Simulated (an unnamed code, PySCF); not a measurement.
# C6H6FNO at 3 levels of theory: results, times and hardware

C6H6FNO (SMILES COc1cncc(F)c1) has 15 atoms, and is taken here as neutral and with spin multiplicity 1. An NMR calculation at the PBE0/pcSseg-1 level (183 basis functions) finished in PySCF, on 1 thread of an Arm Neoverse V1.

Neighbour distances include: C–F 1.35 Å, C–O 1.35 to 1.41 Å, C–N 1.32 Å, C–C 1.38 to 1.40 Å. Single points, run with the unnamed code. Hardware for each run: 2 threads of an Arm Neoverse V1.

| Method | Basis | Energy (hartree) | HOMO–LUMO gap (eV) | Wall time | Notes |
| --- | --- | --- | --- | --- | --- |
| r²SCAN-D4 | def2-SVP (156 functions) | −461.45539 | 4.51 | 5.1 s | no search from other starts |
| HF | STO-3G (51 functions) | −453.51057 | – | 0.42 s |  |

No ratio is drawn from the two times, since the runs differ in settings.

Neighbour distances include: C–F 1.35 Å, C–O 1.35 to 1.41 Å, C–N 1.32 Å, C–C 1.38 to 1.40 Å. NMR calculation, run with PySCF 2.14.0 (with in-house routines). Settings: pcSseg-1 (183 functions); density fitting. Result: mean C shielding 57.8 ppm, mean H shielding 25.72 ppm, HOMO–LUMO gap 6.13 eV.

The r²SCAN-D4/def2-SVP run was launched with `dft run input.yaml --threads 2 --pin off --max-ram 5220MiB --events-out events.jsonl --progress --plain --runs-dir runs`.

Times are wall-clock times, each measured once on a shared host, where other jobs can slow it. The times of the unnamed code are those of a development build of December 2026. Unless noted, its times include a search for a lower state from other starts. Results belong to these settings; their convergence is not shown here.
